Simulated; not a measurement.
# GaH at 2 levels of theory: results, times and hardware

The system is a crystal of composition GaH. A run at the r²SCAN level (2 atoms, 18×18×14 k mesh) finished in 10 s, on 1 thread of an Arm Neoverse V1. Every run below took under a minute.

Cell: 2 atoms, space group P6/mmm, edges of 2.785, 2.785 and 3.538 Å, angles of 90°, 90° and 120°, 11.89 Å³ per atom. Single points with forces and stress, computed with an electronic-structure code. Settings: an 18×18×14 k mesh; no spin polarisation. Hardware for each run: 1 thread of an Arm Neoverse V1.

| Method | Basis | Gap (eV) | Pressure (GPa) | Wall time | Notes |
| --- | --- | --- | --- | --- | --- |
| PBE | PAW, 420 eV | none | 0.0 | 28 s | also bands on a path, DOS, Bader charges, populations and fields on a grid |
| r²SCAN | PAW, 500 eV | none | −3.1 | 10 s |  |

No ratio is drawn from the two times, since the runs differ in settings.

The r²SCAN run was launched with `dft run input.yaml --threads 1 --pin off --max-ram 2560MiB --backend cpu --events-out ev --progress --plain --runs-dir out`.

Times are wall-clock times, each measured once on a shared host, where other jobs can slow it. The times of the program are those of a development build of December 2026. Results belong to these settings; their convergence is not shown here.
